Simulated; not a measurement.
# BGe2H at 12 levels of theory: results, times and hardware

BGe2H has 4 atoms, and is taken here as neutral and with spin multiplicity 5, which need not be its ground state. A run at the CCSDT(Q)/cc-pVDZ level (73 basis functions) took 2.7 min, on 1 thread of an Arm Neoverse V2.

Neighbour distances: B–Ge 1.98 to 2.04 Å, Ge–H 1.59 Å. Single points, run with an electronic-structure code. Settings: cc-pVDZ (73 functions); unrestricted. Each one ran with 1 thread of an Arm Neoverse V2.

| Method | Energy (hartree) | Correlation energy (hartree) | Wall time | Notes |
| --- | --- | --- | --- | --- |
| PBE | −4178.55689 | – | 5.0 s |  |
| revPBE | −4178.90770 | – | 4.5 s |  |
| r²SCAN | −4179.18484 | – | 9.5 s |  |
| HF | −4175.79356 | – | 12 s |  |
| B3LYP | −4179.31320 | – | 6.0 s |  |
| PBE0 | −4178.66073 | – | 7.0 s |  |
| ωB97M-V | −4178.96962 | – | 28 s |  |
| B2PLYP | −4178.34841 | – | 7.5 s | 29 frozen orbitals |
| MP2 | −4175.97520 | −0.18164 | 9.0 s | 29 frozen orbitals |
| RPA@PBE | −4176.13646 | −0.39854 | 8.0 s | 29 frozen orbitals |
| CCSD(T) | −4176.03135 | −0.23779 | 44 s | 29 frozen orbitals |
| CCSDT(Q) | −4176.03684 | −0.24327 | 2.7 min | 29 frozen orbitals |

No ratio to PBE is drawn for the higher levels, because of different settings or searches for a lower state. CCSDT(Q) lies 5.49 millihartree below CCSD(T). The T1 diagnostic reaches 0.085, so coupled cluster is less dependable here than usual.

The CCSDT(Q) run was launched with `dft run in.yaml --threads 1 --pin off --events-out ev --progress --plain --max-ram 2393MiB`.

Times are wall-clock times, each measured once on a shared host, where other jobs can slow it. The times of the program are those of a development build of December 2026. Unless noted, its times include a search for a lower state from other starts. Results belong to these settings; their convergence is not shown here.
